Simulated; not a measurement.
# How long does PBE0 take for B4N4H16?

B4N4H16 has 24 atoms, and is taken here with a charge of +1 and with spin multiplicity 2. A run at the PBE0-D4/def2-TZVP level (344 basis functions) finished in 38 s, on 4 threads of an Arm Neoverse V1. Every run below took under five minutes.

Neighbour distances: B–N 1.59 to 1.60 Å, N–H 1.02 to 1.03 Å, B–H 1.22 to 1.23 Å. Single points, run with an electronic-structure code. Settings: def2-TZVP (344 functions); unrestricted; no search from other starts. Each one ran with 4 threads of an Arm Neoverse V1.
- PBE-D4 (started from an earlier run): 14 s; energy −327.57017 hartree
- HF (started from an earlier run): 75 s; energy −325.76508 hartree
- PBE0-D4: 38 s; energy −327.60373 hartree

No ratio to PBE-D4 is drawn for PBE0-D4, since the runs differ in settings.

The PBE0-D4 run was launched with `dft run in.yaml --threads 4 --pin off --events-out ev --progress --plain --max-ram 4787MiB`.

Times are wall-clock times, each measured once on a host shared with other jobs, which makes it rough. The program was a development build of December 2026, and later builds may differ in speed. Results belong to these settings; their convergence is not shown here.
